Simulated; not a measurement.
# What PBE and CCSD(T) cost for CH6BrClHfOSi

CH6BrClHfOSi has 12 atoms, and is taken here with a charge of +1 and with spin multiplicity 2. A run at the CCSD(T)/def2-TZVPP level (334 basis functions) took 87 s, on one NVIDIA H100 GPU and 2 threads of an AMD EPYC 7R13 (Zen 3). Every run below took under five minutes.

Neighbour distances include: Hf–Br 2.51 Å, Hf–Cl 2.34 Å, Hf–Si 3.55 Å, Hf–O 1.91 Å. Single points, run with an electronic-structure code. Settings: unrestricted; core potential. Hardware for each run: one NVIDIA H100 GPU and 2 threads of an AMD EPYC 7R13 (Zen 3).

| Method | Basis | Energy (hartree) | Correlation energy (hartree) | Wall time | Notes |
| --- | --- | --- | --- | --- | --- |
| PBE-D4 | def2-TZVPP (334 functions) | −3487.96935 | – | 10 s |  |
| r²SCAN-D4 | def2-TZVPP (334 functions) | −3488.70025 | – | 14 s |  |
| B3LYP-D4 | def2-TZVPP (334 functions) | −3488.90174 | – | 11 s |  |
| PBE0-D4 | def2-TZVPP (334 functions) | −3488.08292 | – | 9.0 s |  |
| ωB97M-V | def2-TZVPP (334 functions) | −3488.46554 | – | 8.0 s |  |
| B2PLYP | def2-TZVPP (334 functions) | −3487.97031 | – | 5.5 s | 21 frozen orbitals |
| MP2 | def2-QZVPP (604 functions) | −3486.37285 | −1.70288 | 28 s | 21 frozen orbitals |
| CCSD(T) | def2-TZVPP (334 functions) | −3485.97709 | −1.38559 | 87 s | 21 frozen orbitals |

No ratio to PBE-D4/def2-TZVPP is drawn for the higher levels, because of different settings or searches for a lower state.

The CCSD(T)/def2-TZVPP run was launched with `dft run in.yaml --threads 2 --pin off --events-out ev --progress --plain --max-ram 22528MiB --backend cuda --devices 0, --max-vram 18GiB`.

Times are wall-clock times, each measured once on a host shared with other jobs, which makes it rough. Other jobs may have used the GPU too. The times of the program are those of a development build of December 2026. Unless noted, its times include a search for a lower state from other starts. The results hold for the settings shown, and need not be converged.
